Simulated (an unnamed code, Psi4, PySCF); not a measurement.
# The cost of calculations on SiH2SF

SiH2SF (SMILES F[SiH]S) has 5 atoms, and is taken here as neutral and with spin multiplicity 2.

Neighbour distances: Si–S 2.12 Å, Si–F 1.60 Å, S–H 1.34 Å, Si–H 1.49 Å. Single points, computed with the unnamed code. Settings: STO-3G (25 functions); unrestricted. Each one ran with 1 thread of an Arm Neoverse V1.

| Method | Energy (hartree) | Correlation energy (hartree) | Wall time | Notes |
| --- | --- | --- | --- | --- |
| PBE | −779.03382 | – | 2.4 s |  |
| SVWN5 | −776.22202 | – | 1.4 s |  |
| r²SCAN | −779.41928 | – | 7.2 s |  |
| HF | −777.96125 | – | 0.22 s |  |
| B3LYP | −779.47314 | – | 2.8 s |  |
| HSE06 | −779.13538 | – | 3.6 s |  |
| ωB97M-V | −779.54054 | – | 37 s |  |
| B2PLYP | −779.06056 | – | 2.8 s | 11 frozen orbitals |
| MP2 | −778.02837 | −0.06712 | 0.24 s | 11 frozen orbitals |
| RPA@PBE | −778.11011 | −0.18577 | 2.8 s | 11 frozen orbitals |
| CCSD(T) | −778.05521 | −0.09396 | 0.40 s | 11 frozen orbitals |
| CCSDT | −778.05596 | −0.09471 | 1.5 s | 11 frozen orbitals |
| CCSDT(Q) | −778.05609 | −0.09484 | 2.0 s | 11 frozen orbitals |
| CCSDTQ | −778.05603 | −0.09478 | 2.1 min | 11 frozen orbitals |
| full CI | −778.05602 | – | 18 s | 11 frozen orbitals |

No ratio to PBE is drawn for the higher levels, because of different settings or searches for a lower state. CCSDTQ lies 0.82 millihartree below CCSD(T).

The geometry is the same as above. Single points, computed with PySCF 2.14.0. Settings: STO-3G (25 functions); unrestricted. Hardware for each run: 1 thread of an Arm Neoverse V1.

| Method | Energy (hartree) | Correlation energy (hartree) | Dipole (D) | Notes |
| --- | --- | --- | --- | --- |
| PBE | −779.03382 | – | 0.97 |  |
| r²SCAN | −779.41927 | – | 1.04 |  |
| PBE0 | −779.15187 | – | 1.07 |  |
| B2PLYP | −779.06056 | – | – | 11 frozen orbitals |
| MP2 | −778.02837 | −0.06712 | – | 11 frozen orbitals |
| CISD | −778.04873 | −0.08748 | – | 11 frozen orbitals |
| CCSD(T) | −778.05521 | −0.09396 | – | 11 frozen orbitals |
| CCSDT | −778.05596 | −0.09471 | – | 11 frozen orbitals |

CCSDT lies 0.75 millihartree below CCSD(T).

The geometry is the same as above. Single points, computed with Psi4 1.11. Settings: unrestricted.

| Method | Basis | Energy (hartree) | Correlation energy (hartree) | Dipole (D) | Hardware | Notes |
| --- | --- | --- | --- | --- | --- | --- |
| r²SCAN | cc-pVDZ (60 functions) | −788.66661 | – | 1.10 | 1 thread, Intel Xeon Platinum 8375C (Ice Lake) | also forces |
| HF | def2-TZVP (117 functions) | −787.18999 | – | 1.24 | 1 thread, AMD EPYC 7R43 (Zen 3) |  |
| ωB97X-V | def2-TZVP (117 functions) | −788.69233 | – | 1.02 | 1 thread, Intel Xeon Platinum 8259CL (Cascade Lake) |  |
| DSD-PBEB95 | 6-31+G** (75 functions) | −789.67439 | – | – | 1 thread, Intel Xeon Platinum 8375C (Ice Lake) | 11 frozen orbitals; sfX2C; density fitting; density fitting for correlation; Cartesian functions |
| MP2 | def2-TZVP (117 functions) | −787.70570 | −0.51572 | – | 1 thread, AMD EPYC 7R43 (Zen 3) | 11 frozen orbitals |

No ratio to r²SCAN/cc-pVDZ is drawn for ωB97X-V/def2-TZVP, DSD-PBEB95/6-31+G** or MP2/def2-TZVP, since the runs differ in hardware or settings.

The MP2/def2-TZVP run was launched with `psi4 -i calc.dat -o calc.out -n 1`.

Times are wall-clock times, each measured once on a shared host, where other jobs can slow it. The times of the unnamed code are those of a development build of December 2026. Unless noted, its times include a search for a lower state from other starts. Results belong to these settings; their convergence is not shown here.
